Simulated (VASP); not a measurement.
The cost of calculations on Zr2In3

The system is a crystal of composition Zr2In3. A run at the r²SCAN level (5 atoms, 6×6×6 k mesh) finished in 16 min in VASP, with 1 MPI rank on an Intel Xeon.

Cell: 5 atoms, space group R-3m, edges of 5.254 Å, angles of 68.4°, 24.17 Å³ per atom. Single points with forces, stress and populations, run with VASP 6.6.1. Settings: a 6×6×6 k mesh; spin-polarised.

Method  Basis                      Gap (eV)  Pressure (GPa)  Largest force (eV/Å)  Net moment (μB)  Wall time  Hardware
PBE     PAW (In_d, Zr_sv), 500 eV  none      0.0             0.006                 0.79             10 min     1 MPI rank, Intel Xeon Platinum 8259CL (Cascade Lake)
r²SCAN  PAW (In_d, Zr_sv), 550 eV  none      −1.0            0.028                 1.09             16 min     1 MPI rank, Intel Xeon

No ratio is drawn from the two times, since the runs differ in hardware and settings. The time of r²SCAN includes a first step with PBE, which took 3.6 min.

Each step of the r²SCAN run was launched with:
    mpirun -np 1 vasp_std > vasp.out

Each time is the wall time of a single run on a shared host, where other jobs can slow it. The results hold for the settings shown, and need not be converged.
